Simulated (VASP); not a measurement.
# Ca16O15 at 2 levels of theory: results, times and hardware

The system is a supercell of composition Ca16O15 with a charge of +1 per cell. A run at the HSE06 level (31 atoms, 1×1×1 k mesh) finished in 14 min in VASP, on one NVIDIA H100 GPU and 1 MPI rank on an AMD EPYC 7R13 (Zen 3).

Cell: 31 atoms, edges of 8.367 Å, angles of 109.5°, 14.55 Å³ per atom. Single point with forces, stress and populations, computed with VASP 6.6.1. Settings: plane waves to 520 eV with PAW (Ca_sv, O); a 1×1×1 k mesh; spin-polarised; total moment held. HSE06 (PRECFOCK = Fast) took 14 min on one NVIDIA H100 GPU and 1 MPI rank on an AMD EPYC 7R13 (Zen 3). Result: largest force 0.042 eV/Å, net moment 1.00 μB.

The time of HSE06 includes a first step with PBE, which took 1.7 min.

Another structure of this composition: 31 atoms, edges of 8.431 Å, angles of 109.5°, 14.88 Å³ per atom. Single point with forces, stress and populations, run with VASP 6.6.1. Settings: plane waves to 520 eV with PAW (Ca_sv, O); a 3×3×3 k mesh; spin-polarised. PBE took 3.4 min on one NVIDIA H100 GPU and 4 MPI ranks on an AMD EPYC 7R13 (Zen 3). Result: largest force 1.638 eV/Å, net moment 1.00 μB.

The forces show that the atoms are well away from equilibrium. A busy host probably lengthened the run of PBE.

Each step of the HSE06 run was launched with `mpirun -np 1 vasp_gam > vasp.out`.

Each time is the wall time of a single run on a host shared with other jobs, which makes it rough. Other jobs may have used the GPU too. The 1×1×1 mesh is coarse, and a denser one would cost more. The results hold for the settings shown, and need not be converged.
